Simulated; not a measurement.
# C4H13NSn at 3 levels of theory: results, times and hardware

C4H13NSn has 19 atoms, and is taken here as neutral and with spin multiplicity 3, which need not be its ground state. A run at the PBE0-D4/def2-TZVP level (283 basis functions) needed 17 s, on 4 threads of an Arm Neoverse V1. Every run below took under a minute.

Neighbour distances include: Sn–N 2.04 Å, C–N 1.45 Å, C–C 1.52 to 1.53 Å, Sn–H 1.71 to 1.72 Å. Single points, computed with an electronic-structure code. Settings: def2-TZVP (283 functions); unrestricted; no search from other starts; core potential. Hardware for each run: 4 threads of an Arm Neoverse V1.
- PBE-D4 (started from an earlier run): 9.0 s; energy −428.90089 hartree
- r²SCAN-D4 (started from an earlier run): 19 s; energy −429.14106 hartree
- PBE0-D4: 17 s; energy −428.94109 hartree

No ratio to PBE-D4 is drawn for r²SCAN-D4 or PBE0-D4, because of different settings or a start from an earlier run.

The PBE0-D4 run was launched with `dft run in.yaml --threads 4 --pin off --events-out ev --progress --plain --max-ram 8704MiB`.

Times are wall-clock times, each measured once on a shared host, where other jobs can slow it. The times of the program are those of a development build of December 2026. Results belong to these settings; their convergence is not shown here.
